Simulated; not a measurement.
How long does CCSD(T) take for C4H11GaSi?

C4H11GaSi (SMILES C=[C]([GaH2])C[SiH2]C) has 17 atoms, and is taken here as neutral and with spin multiplicity 1. A run at the CCSD(T)/def2-TZVPP level (368 basis functions) needed 11 s, on one NVIDIA H100 GPU and 2 threads of an AMD EPYC 7R13 (Zen 3).

Neighbour distances include: Ga–C 1.96 Å, Si–C 1.87 to 1.89 Å, C–C 1.34 to 1.49 Å, Ga–H 1.57 Å. Single points, computed with an electronic-structure code. Each one ran with one NVIDIA H100 GPU and 2 threads of an AMD EPYC 7R13 (Zen 3).

Method     Basis                       Energy (hartree)  Correlation energy (hartree)  HOMO–LUMO gap (eV)  Dipole (D)  Wall time  Notes
BLYP-D4    def2-TZVPP (368 functions)  −2373.43034       –                             3.71                –           3.5 s
revPBE-D4  def2-TZVPP (368 functions)  −2373.22058       –                             3.83                –           3.4 s
B97M-V     def2-TZVPP (368 functions)  −2372.99828       –                             4.06                –           5.5 s
r²SCAN-D4  def2-TZVPP (368 functions)  −2373.29465       –                             4.15                1.38        4.5 s      also forces
HSE06-D4   def2-TZVPP (368 functions)  −2372.84697       –                             4.86                –           4.3 s
PBE0-D4    def2-TZVPP (368 functions)  −2372.86545       –                             5.63                –           2.1 s
ωB97X-V    def2-TZVPP (368 functions)  −2373.16395       –                             9.81                –           3.1 s
PBE-QIDH   def2-TZVPP (368 functions)  −2372.40900       –                             –                   –           4.5 s      18 frozen orbitals
MP2        def2-QZVPP (717 functions)  −2371.49194       −1.33790                      –                   –           7.5 s      18 frozen orbitals
RPA@PBE    def2-TZVPP (368 functions)  −2371.77350       −1.76084                      –                   –           4.0 s      18 frozen orbitals
CCSD(T)    def2-TZVPP (368 functions)  −2371.24234       −1.14492                      –                   –           11 s       18 frozen orbitals

No ratio to BLYP-D4/def2-TZVPP is drawn for the higher levels, because of different settings or a GPU on a shared host.

The CCSD(T)/def2-TZVPP run was launched with:
    dft run in.yaml --threads 2 --pin off --events-out ev --progress --plain --max-ram 22528MiB --backend cuda --devices 0, --max-vram 18GiB

Each time is the wall time of a single run on a host shared with other jobs, which makes it rough. Other jobs may have used the GPU too. The times of the program are those of a development build of December 2026. Unless noted, its times include a search for a lower state from other starts. Results belong to these settings; their convergence is not shown here.
